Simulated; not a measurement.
CH2BF3 at 2 levels of theory: results, times and hardware

CH2BF3 (SMILES FCB(F)F) has 7 atoms, and is taken here as neutral and with spin multiplicity 3, which need not be its ground state. A run at the PBE0/def2-TZVPD level (212 basis functions) took 40 s, on 1 thread of an Intel Xeon at 2.5 GHz (Skylake/Cascade Lake). Every run below took under a minute.

Neighbour distances: C–F 1.38 Å, B–F 1.32 Å, B–C 1.57 Å, C–H 1.11 Å. Single point, computed with an electronic-structure code. Settings: def2-TZVPD (212 functions); unrestricted. PBE0 took 40 s on 1 thread of an Intel Xeon at 2.5 GHz (Skylake/Cascade Lake). Result: energy −363.32748 hartree.

Another geometry was used too. Neighbour distances: C–F 1.38 Å, B–F 1.31 to 1.32 Å, B–C 1.59 Å, C–H 1.10 Å. Single point, computed with an electronic-structure code. Settings: def2-SVP (80 functions); unrestricted; no search from other starts. r²SCAN-D4 took 6.0 s on 1 thread of an Intel Xeon at 2.5 GHz (Skylake/Cascade Lake). Result: energy −363.08703 hartree.

The PBE0/def2-TZVPD run was launched with:
    dft run input.yaml --threads 1 --pin off --max-ram 2610MiB --events-out events.jsonl --progress --plain --runs-dir runs

Each time is the wall time of a single run on a shared host, where other jobs can slow it. The times of the program are those of a development build of December 2026. Unless noted, its times include a search for a lower state from other starts. The results hold for the settings shown, and need not be converged.
